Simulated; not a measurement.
Ga8Sb8: results and run times by method

The system is an interface cell of composition Ga8Sb8. A run at the HSE06 level (16 atoms, 6×6×1 k mesh) needed 4.8 min, on 4 threads of an Intel Xeon Platinum 8488C (Sapphire Rapids). Every run below took under five minutes.

Cell: 16 atoms, edges of 4.394, 4.394 and 28.740 Å, angles of 90°, 90° and 120°. Single points, run with an electronic-structure code. Settings: plane waves to 420 eV with PAW (an earlier set); no spin polarisation. Each one ran with 4 threads of an Intel Xeon Platinum 8488C (Sapphire Rapids).

Method      k mesh  Gap (eV)  Wall time  Notes
PBE-D3(BJ)  9×9×1   none      21 s       also forces
HSE06       6×6×1   0.42      4.8 min

No ratio is drawn from the two times, since the runs differ in settings.

Another structure of this composition, at the start: 16 atoms, edges of 4.317, 4.317 and 28.201 Å, angles of 90°, 90° and 120°. Relaxation of the atoms and part of the cell, run with an electronic-structure code. Further output: fields on a grid. Settings: plane waves to 500 eV with PAW (an earlier set); a 9×9×2 k mesh; no spin polarisation. r²SCAN+rVV10 took 2.5 min on 4 threads of an AMD EPYC 9R45 (Zen 5). Result: gap 0.49 eV.

The HSE06 run was launched with:
    dft run input.yaml --threads 4 --pin off --max-ram 10240MiB --backend cpu --events-out ev --progress --plain --runs-dir out

Each time is the wall time of a single run on a shared host, where other jobs can slow it. The times of the program are those of a development build of December 2026. Gaps lie between the cell's highest filled and lowest empty level on the k mesh. Results belong to these settings; their convergence is not shown here.
